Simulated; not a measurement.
# The cost of calculations on Ag5Se

Ag5Se has 6 atoms, and is taken here with a charge of −1 and with spin multiplicity 1. A run at the RPA@PBE/def2-TZVPD level (257 basis functions) took 30 s, on 4 threads of an Arm Neoverse V1, building on an earlier run.

Neighbour distances: Ag–Ag 2.68 to 3.41 Å, Ag–Se 2.58 to 2.74 Å. Single points, computed with an electronic-structure code. Settings: no search from other starts. Each one ran with 4 threads of an Arm Neoverse V1.

| Method | Basis | Energy (hartree) | Correlation energy (hartree) | HOMO–LUMO gap (eV) | Wall time | Notes |
| --- | --- | --- | --- | --- | --- | --- |
| PBE-D4 | def2-TZVPD (257 functions) | −3136.49976 | – | 0.96 | 11 s | core potential; started from an earlier run; also forces |
| B97M-V | def2-TZVPD (257 functions) | −3136.29306 | – | 0.90 | 34 s | core potential; started from an earlier run |
| r²SCAN-D4 | def2-TZVPD (257 functions) | −3137.01706 | – | 1.12 | 18 s | core potential; started from an earlier run |
| HF | STO-3G (153 functions) | −28106.48912 | – | 6.14 | 20 s |  |
| HSE06-D4 | def2-TZVPD (257 functions) | −3136.45636 | – | 1.37 | 17 s | core potential; started from an earlier run |
| LC-ωPBE | def2-TZVPD (257 functions) | −3136.47735 | – | 5.19 | 11 s | core potential; started from an earlier run |
| PBE0-D4 | def2-TZVPD (257 functions) | −3136.45660 | – | 2.04 | 19 s | core potential; started from an earlier run |
| MP2 | def2-TZVPD (257 functions) | −3133.35165 | −2.78763 | – | 19 s | 9 frozen orbitals; core potential; started from an earlier run |
| RPA@PBE | def2-TZVPD (257 functions) | −3134.04953 | −3.63634 | – | 30 s | 9 frozen orbitals; core potential; started from an earlier run |

No ratio to PBE-D4/def2-TZVPD is drawn for the higher levels, since the runs differ in settings. The highest filled level lies above zero in at least one run, where the extra charge is then held only by the finite basis.

The RPA@PBE/def2-TZVPD run was launched with `dft run in.yaml --threads 4 --pin off --events-out ev --progress --plain --max-ram 4787MiB`.

Times are wall-clock times, each measured once on a host shared with other jobs, which makes it rough. The times of the program are those of a development build of December 2026. The results hold for the settings shown, and need not be converged.
